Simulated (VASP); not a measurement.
# USeO: results and run times by method

The system is a crystal of composition USeO. A run at the r²SCAN level (6 atoms, 5×5×3 k mesh) finished in 8.4 min in VASP, with 4 MPI ranks on an Intel Xeon Platinum 8488C (Sapphire Rapids). Every run below took under ten minutes.

Cell: 6 atoms, space group P4/nmm, edges of 3.894, 3.894 and 6.971 Å, angles of 90°, 17.61 Å³ per atom. Single points with forces, stress and populations, run with VASP 6.6.1. Settings: spin-polarised.
- PBE (plane waves to 600 eV with PAW (O, Se, U); 9×9×5 mesh): 8.1 min with 1 MPI rank on an Intel Xeon Platinum 8375C (Ice Lake); no gap, pressure −0.9 GPa, largest force 0.616 eV/Å, net moment 3.99 μB
- r²SCAN (plane waves to 800 eV with PAW (O, Se, U); 5×5×3 mesh; symmetry off): 8.4 min with 4 MPI ranks on an Intel Xeon Platinum 8488C (Sapphire Rapids); no gap, pressure 1.7 GPa, largest force 0.817 eV/Å, net moment 4.00 μB

No cost ratio is given, since the runs differ in hardware and settings. The forces show that the atoms are well away from equilibrium. The time of r²SCAN includes a first step with PBE, which took 3.8 min.

Each step of the r²SCAN run was launched with `mpirun -np 4 vasp_std > vasp.out`.

Times are wall-clock times, each measured once on a host shared with other jobs, which makes it rough. Some runs may not have reached the lowest state. The results hold for the settings shown, and need not be converged.
